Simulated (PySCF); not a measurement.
# How long does PBE0 take for C7H12?

C7H12 (SMILES CCC1CC=CC1) has 19 atoms, and is taken here as neutral and with spin multiplicity 1. An NMR calculation at the PBE0/pcSseg-1 level (179 basis functions) finished in 26 s in PySCF, on 1 thread of an Arm Neoverse V1. Every run below took under a minute.

Neighbour distances: C–C 1.32 to 1.54 Å, C–H 1.08 to 1.09 Å. NMR calculations with field gradients, run with PySCF 2.14.0 (with in-house routines). Settings: density fitting. Each run used 1 thread of an Arm Neoverse V1.

| Method | Basis | Mean C shielding (ppm) | Mean H shielding (ppm) | HOMO–LUMO gap (eV) | Wall time |
| --- | --- | --- | --- | --- | --- |
| OLYP | MINI (47 functions) | 164.3 | 28.32 | 5.91 | 8.9 s |
| PBE0 | pcSseg-1 (179 functions) | 121.6 | 29.28 | 7.61 | 26 s |

No ratio is drawn from the two times, since the runs differ in settings.

Each time is the wall time of a single run on a host shared with other jobs, which makes it rough. The results hold for the settings shown, and need not be converged.
